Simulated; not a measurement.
# ZnGe2N4: results and run times by method

The system is a periodic cell of composition ZnGe2N4. A run at the r²SCAN level (7 atoms, 12×8×8 k mesh) needed 9.7 min, on 1 thread of an Intel Xeon 6975P-C (Granite Rapids). Every run below took under ten minutes.

Cell: 7 atoms, space group P1, edges of 3.183, 5.472 and 5.592 Å, angles of 62.2°, 73.7° and 89.2°, 11.71 Å³ per atom. Single points with forces and stress, run with an electronic-structure code. Settings: no spin polarisation. Each run used 1 thread of an Intel Xeon 6975P-C (Granite Rapids).

| Method | Basis | k mesh | Gap (eV) | Pressure (GPa) | Largest force (eV/Å) | Wall time | Notes |
| --- | --- | --- | --- | --- | --- | --- | --- |
| PBE | PAW, 420 eV | 4×4×4 | 0.55 | −0.1 | 0.114 | 5.0 s |  |
| r²SCAN | PAW, 500 eV | 12×8×8 | 0.77 | −6.0 | 0.485 | 9.7 min | also bands on a path, DOS, Bader charges, populations and fields on a grid |

No cost ratio is given, since the runs differ in settings.

The r²SCAN run was launched with `dft run input.yaml --threads 1 --pin off --max-ram 2560MiB --backend cpu --events-out ev --progress --plain --runs-dir out`.

Times are wall-clock times, each measured once on a shared host, where other jobs can slow it. The program was a development build of December 2026, and later builds may differ in speed. Gaps are read on the k mesh, which can miss the band edges. Results belong to these settings; their convergence is not shown here.
